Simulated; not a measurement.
# Timings for C3H3FO: LDA, CCSD(T) and more

C3H3FO (SMILES OCC#CF) has 8 atoms, and is taken here as neutral and with spin multiplicity 1. A run at the CCSD(T)/def2-TZVPP level (197 basis functions) needed 1.7 min, on 2 threads of an Arm Neoverse V2. Every run below took under five minutes.

Neighbour distances include: C–F 1.27 Å, C–O 1.41 Å, C–C 1.20 to 1.46 Å, O–H 0.96 Å. Single points, computed with an electronic-structure code. Each run used 2 threads of an Arm Neoverse V2.

| Method | Basis | Energy (hartree) | Correlation energy (hartree) | HOMO–LUMO gap (eV) | Dipole (D) | Wall time | Notes |
| --- | --- | --- | --- | --- | --- | --- | --- |
| LDA | def2-TZVPP (197 functions) | −288.96224 | – | 5.97 | – | 0.95 s |  |
| revPBE-D4 | def2-TZVPP (197 functions) | −291.12750 | – | 6.09 | – | 1.6 s |  |
| B97M-V | def2-TZVPP (197 functions) | −291.13944 | – | 6.75 | – | 7.5 s |  |
| r²SCAN-D4 | def2-TZVPP (197 functions) | −291.04958 | – | 6.80 | 1.16 | 3.8 s | also forces |
| HSE06-D4 | def2-TZVPP (197 functions) | −290.87242 | – | 7.65 | – | 3.1 s |  |
| PBE0-D4 | def2-TZVPP (197 functions) | −290.88635 | – | 8.44 | – | 2.6 s |  |
| r²SCANh-D4 | def2-TZVPP (197 functions) | −291.03299 | – | 7.67 | – | 5.5 s |  |
| PBE-QIDH | def2-TZVPP (197 functions) | −290.83815 | – | – | – | 5.5 s | 5 frozen orbitals |
| MP2 | def2-QZVPP (375 functions) | −290.69757 | −1.02321 | – | – | 19 s | 5 frozen orbitals |
| RPA@PBE | def2-TZVPP (197 functions) | −291.07305 | −1.46510 | – | – | 5.5 s | 5 frozen orbitals |
| CCSD(T) | def2-TZVPP (197 functions) | −290.66628 | −1.00466 | – | – | 1.7 min | 5 frozen orbitals |

On like hardware and at like settings, PBE-QIDH/def2-TZVPP took about 3.4 times as long as revPBE-D4/def2-TZVPP, RPA@PBE/def2-TZVPP about 3.4 times and CCSD(T)/def2-TZVPP about 62 times. No ratio to revPBE-D4/def2-TZVPP is drawn for r²SCAN-D4/def2-TZVPP or MP2/def2-QZVPP, since the runs differ in settings.

The CCSD(T)/def2-TZVPP run was launched with `dft run in.yaml --threads 2 --pin off --events-out ev --progress --plain --max-ram 4352MiB`.

Each time is the wall time of a single run on a host shared with other jobs, which makes it rough. The program was a development build of December 2026, and later builds may differ in speed. Unless noted, its times include a search for a lower state from other starts. Results belong to these settings; their convergence is not shown here.
